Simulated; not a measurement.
What PBE and CCSD(T) cost for Pt3B

Pt3B has 4 atoms, and is taken here as neutral and with spin multiplicity 2. A run at the CCSD(T)/def2-SVP level (110 basis functions) took 3.4 min, on 4 threads of an Arm Neoverse V1, building on an earlier run. Every run below took under five minutes.

Neighbour distances: Pt–Pt 2.60 to 2.73 Å, Pt–B 1.98 to 2.03 Å. Single points, computed with an electronic-structure code. Settings: unrestricted; no search from other starts; core potential; started from an earlier run. Each one ran with 4 threads of an Arm Neoverse V1.

Method     Basis                      Energy (hartree)  Correlation energy (hartree)  Dipole (D)  Wall time  Notes
PBE-D4     def2-TZVP (151 functions)  −383.01977        –                             0.76        7.0 s      also forces
r²SCAN-D4  def2-TZVP (151 functions)  −383.04352        –                             –           15 s
PBE0-D4    def2-TZVP (151 functions)  −382.82958        –                             –           12 s
ωB97M-V    def2-TZVP (151 functions)  −382.57315        –                             –           88 s
ωB97X-V    def2-TZVP (151 functions)  −382.72512        –                             –           66 s
CCSD(T)    def2-SVP (110 functions)   −381.00358        −1.18148                      –           3.4 min    1 frozen orbital

No ratio to PBE-D4/def2-TZVP is drawn for the higher levels, since the runs differ in settings. ⟨S²⟩ of the unrestricted determinant reaches 1.41, against 0.75 for a pure spin state.

The CCSD(T)/def2-SVP run was launched with:
    dft run in.yaml --threads 4 --pin off --events-out ev --progress --plain --max-ram 3916MiB

Times are wall-clock times, each measured once on a shared host, where other jobs can slow it. The program was a development build of December 2026, and later builds may differ in speed. The results hold for the settings shown, and need not be converged.
